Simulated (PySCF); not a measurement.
# How long does B3LYP take for MgGeSiH5F?

MgGeSiH5F has 9 atoms, and is taken here with a charge of +2 and with spin multiplicity 1. A run at the B3LYP-D3(BJ)/def2-TZVP level (178 basis functions) finished in 11 s in PySCF, on 1 thread of an Intel Xeon at 2.7 GHz. Every run below took under a minute.

Neighbour distances include: Ge–Si 2.41 Å, Ge–F 2.13 Å, Mg–F 1.78 Å, Ge–H 1.53 Å. NMR calculation, computed with PySCF 2.14.0 (with in-house routines). Settings: pcSseg-1 (123 functions); density fitting. PBE0 took 12 s on 1 thread of an Intel Xeon at 2.7 GHz. Result: mean H shielding 25.01 ppm, HOMO–LUMO gap 2.29 eV.

The geometry is the same as above. Single point, run with PySCF 2.14.0 (with in-house routines). Settings: def2-TZVP (178 functions); density fitting. B3LYP-D3(BJ) took 11 s on 1 thread of an Intel Xeon at 2.7 GHz. Result: energy −2668.93631 hartree, HOMO–LUMO gap 1.58 eV.

Times are wall-clock times, each measured once on a shared host, where other jobs can slow it. The results hold for the settings shown, and need not be converged.
